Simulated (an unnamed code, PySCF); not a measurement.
How long does CCSD(T) take for C3H5N3?

C3H5N3 (SMILES Cc1nc[nH]n1) has 11 atoms, and is taken here as neutral and with spin multiplicity 1. A run at the CCSD(T)/def2-SVP level (109 basis functions) finished in 23 s in the unnamed code, on 2 threads of an Arm Neoverse N1.

Neighbour distances include: N–N 1.35 Å, C–N 1.33 to 1.37 Å, C–C 1.49 Å, N–H 1.02 Å. Single points, run with the unnamed code. Hardware for each run: 2 threads of an Arm Neoverse N1.

Method   Basis                       Energy (hartree)  Correlation energy (hartree)  Wall time  Notes
MP2      def2-TZVPP (256 functions)  −281.04218        −1.09202                      12 s       6 frozen orbitals
CCSD(T)  def2-SVP (109 functions)    −280.59194        −0.96052                      23 s       6 frozen orbitals

No ratio is drawn from the two times, since the runs differ in settings.

Another geometry was used too. Neighbour distances include: N–N 1.34 Å, C–N 1.31 to 1.36 Å, C–C 1.48 Å, N–H 1.01 Å. NMR calculation with field gradients, run with PySCF 2.14.0 (with in-house routines). Settings: Sadlej pVTZ (189 functions); density fitting; WP04. Result: mean C shielding 81.1 ppm, mean H shielding 26.97 ppm, HOMO–LUMO gap 6.46 eV.

Neighbour distances include: N–N 1.34 Å, C–N 1.31 to 1.36 Å, C–C 1.48 Å, N–H 1.01 Å. Single point, computed with the unnamed code. Settings: def2-SVP (109 functions); no search from other starts. r²SCAN-D4 took 3.3 s on 2 threads of an Arm Neoverse N1. Result: energy −281.20969 hartree.

The CCSD(T)/def2-SVP run was launched with:
    dft run input.yaml --threads 2 --pin off --max-ram 4350MiB --events-out events.jsonl --progress --plain --runs-dir runs

Times are wall-clock times, each measured once on a shared host, where other jobs can slow it. The unnamed code was a development build of December 2026, and later builds may differ in speed. Unless noted, its times include a search for a lower state from other starts. The results hold for the settings shown, and need not be converged.
